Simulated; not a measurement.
What PBE and RPA@PBE cost for Li5Br4

Li5Br4 has 9 atoms, and is taken here as neutral and with spin multiplicity 2. A run at the RPA@PBE/def2-TZVP level (262 basis functions) finished in 35 s, on 4 threads of an Arm Neoverse N1, building on an earlier run.

Neighbour distances: Li–Br 2.34 to 2.52 Å, Li–Li 2.88 to 3.01 Å. Single points, run with an electronic-structure code. Settings: unrestricted; no search from other starts. Each run used 4 threads of an Arm Neoverse N1.

Method     Basis                      Energy (hartree)  Correlation energy (hartree)  Dipole (D)  Wall time  Notes
PBE-D4     def2-TZVP (262 functions)  −10333.03639      –                             3.20        17 s       started from an earlier run; also forces
revPBE-D4  def2-TZVP (262 functions)  −10333.81208      –                             –           15 s       started from an earlier run
B97M-V     def2-TZVP (262 functions)  −10332.96834      –                             –           73 s       started from an earlier run
r²SCAN-D4  def2-TZVP (262 functions)  −10334.62470      –                             –           42 s       started from an earlier run
HF         STO-3G (97 functions)      −10216.05883      –                             –           2.6 s
LC-ωPBE    def2-TZVP (262 functions)  −10333.21651      –                             –           24 s       started from an earlier run
PBE0-D4    def2-TZVP (262 functions)  −10333.42458      –                             –           36 s       started from an earlier run
MP2        def2-TZVP (262 functions)  −10328.72647      −1.30410                      –           34 s       36 frozen orbitals; started from an earlier run
RPA@PBE    def2-TZVP (262 functions)  −10329.39001      −2.03654                      –           35 s       36 frozen orbitals; started from an earlier run

No ratio to PBE-D4/def2-TZVP is drawn for the higher levels, since the runs differ in settings.

The RPA@PBE/def2-TZVP run was launched with:
    dft run in.yaml --threads 4 --pin off --events-out ev --progress --plain --max-ram 4787MiB

Each time is the wall time of a single run on a host shared with other jobs, which makes it rough. The times of the program are those of a development build of December 2026. Results belong to these settings; their convergence is not shown here.
